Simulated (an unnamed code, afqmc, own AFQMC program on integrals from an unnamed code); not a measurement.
# What PBE and CCSDT(Q) cost for AlSiH3

AlSiH3 has 5 atoms, and is taken here as neutral and with spin multiplicity 1. A run at the CCSDT(Q)/cc-pVTZ level (110 basis functions) finished in 3.5 s in the unnamed code, on one NVIDIA H100 GPU and 2 threads of an AMD EPYC 7R13 (Zen 3).

Neighbour distances: Al–Si 2.59 Å, Si–H 1.50 Å. Single points, run with the unnamed code.

| Method | Basis | Energy (hartree) | Correlation energy (hartree) | Wall time | Hardware | Notes |
| --- | --- | --- | --- | --- | --- | --- |
| PBE | cc-pVTZ (110 functions) | −533.39665 | – | 2.8 s | 1 thread, AMD EPYC 7R13 (Zen 3) | unrestricted |
| B97M-V | cc-pVTZ (110 functions) | −533.56033 | – | 14 s | 1 thread, AMD EPYC 7R13 (Zen 3) | unrestricted |
| r²SCAN | cc-pVTZ (110 functions) | −533.62751 | – | 12 s | 1 thread, AMD EPYC 7R13 (Zen 3) | unrestricted |
| HF | cc-pVTZ (110 functions) | −532.57416 | – | 22 s | 1 thread, AMD EPYC 7R13 (Zen 3) | unrestricted |
| B3LYP | cc-pVTZ (110 functions) | −533.73906 | – | 2.9 s | 1 thread, AMD EPYC 7R13 (Zen 3) | unrestricted |
| PBE0 | cc-pVTZ (110 functions) | −533.45044 | – | 4.8 s | 1 thread, AMD EPYC 7R13 (Zen 3) | unrestricted |
| ωB97M-V | cc-pVTZ (110 functions) | −533.64460 | – | 11 s | 1 thread, AMD EPYC 7R13 (Zen 3) | unrestricted |
| B2PLYP | cc-pVTZ (110 functions) | −533.44944 | – | 10 s | 1 thread, AMD EPYC 7R13 (Zen 3) | 10 frozen orbitals; unrestricted |
| RPA@PBE | cc-pVTZ (110 functions) | −532.94762 | −0.39832 | 5.5 s | 1 thread, AMD EPYC 7R13 (Zen 3) | 10 frozen orbitals; unrestricted |
| CCSD(T) | cc-pVTZ (110 functions) | −532.80520 | −0.23236 | 2.6 s | 1 thread, AMD EPYC 7R13 (Zen 3) | 10 frozen orbitals |
| CCSD(T) | def2-QZVPP (230 functions) | −532.82374 | −0.24299 | 2.6 s | 1 × NVIDIA H100 + 1 thread, AMD EPYC 7R13 (Zen 3) | 10 frozen orbitals |
| CCSDT(Q) | cc-pVTZ (110 functions) | −532.80677 | −0.23393 | 3.5 s | 1 × NVIDIA H100 + 2 threads, AMD EPYC 7R13 (Zen 3) | 10 frozen orbitals |
| CCSDTQ | cc-pVDZ (51 functions) | −532.75115 | −0.19969 | 21 s | 1 × NVIDIA H100 + 1 thread, AMD EPYC 7R13 (Zen 3) | 10 frozen orbitals |

No ratio to PBE/cc-pVTZ is drawn for the higher levels, because of different hardware or settings or searches for a lower state. ⟨S²⟩ of the unrestricted determinant reaches 0.28, against 0.00 for a pure spin state. CCSDT(Q)/cc-pVTZ lies 1.57 millihartree below CCSD(T)/cc-pVTZ. A busy host probably lengthened the runs of B97M-V/cc-pVTZ and RPA@PBE/cc-pVTZ.

The geometry is the same as above. Single points, computed with afqmc (an in-house AFQMC program). Settings: unrestricted; 10 correlated electrons; integrals made beforehand.

| Method | Basis | Energy (hartree) | Hardware | Notes |
| --- | --- | --- | --- | --- |
| AFQMC/HF | cc-pVDZ (51 functions) | −532.75370 | 1 thread, Arm Neoverse V1 | phaseless, with the HF trial state; statistical error 2.43 millihartree |
| AFQMC/HF | cc-pVTZ (110 functions) | −532.80591 | 1 × NVIDIA H100 + 2 threads, AMD EPYC 7R13 (Zen 3) | phaseless, with the HF trial state; statistical error 0.91 millihartree |

The CCSDT(Q)/cc-pVTZ run was launched with `dft run in.yaml --threads 2 --pin off --events-out ev --progress --plain --max-ram 15360MiB --backend cuda --devices 0, --max-vram 18GiB`.

Each time is the wall time of a single run on a host shared with other jobs, which makes it rough. Other jobs may have used the GPU too. The unnamed code was a development build of December 2026, and later builds may differ in speed. Unless noted, its times include a search for a lower state from other starts. Results belong to these settings; their convergence is not shown here.
